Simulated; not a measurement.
How long does r²SCAN take for Al2SiH6?

Al2SiH6 has 9 atoms, and is taken here as neutral and with spin multiplicity 1. A run at the r²SCAN-D4/def2-SVP level (84 basis functions) took 3.9 s, on 1 thread of an Intel Xeon at 2.5 GHz (Skylake/Cascade Lake).

Neighbour distances: Al–Si 2.46 Å, Al–Al 2.59 Å, Si–H 1.50 to 1.51 Å, Al–H 1.57 to 1.68 Å. Single points, run with an electronic-structure code. Each one ran with 1 thread of an Intel Xeon at 2.5 GHz (Skylake/Cascade Lake).

Method     Basis                    Energy (hartree)  HOMO–LUMO gap (eV)  Wall time  Notes
r²SCAN-D4  def2-SVP (84 functions)  −777.49142        1.19                3.9 s      no search from other starts
HF         STO-3G (33 functions)    −766.91383        –                   0.37 s

No cost ratio is given, since the runs differ in settings.

The r²SCAN-D4/def2-SVP run was launched with:
    dft run input.yaml --threads 1 --pin off --max-ram 2610MiB --events-out events.jsonl --progress --plain --runs-dir runs

Times are wall-clock times, each measured once on a shared host, where other jobs can slow it. The times of the program are those of a development build of December 2026. Unless noted, its times include a search for a lower state from other starts. Results belong to these settings; their convergence is not shown here.
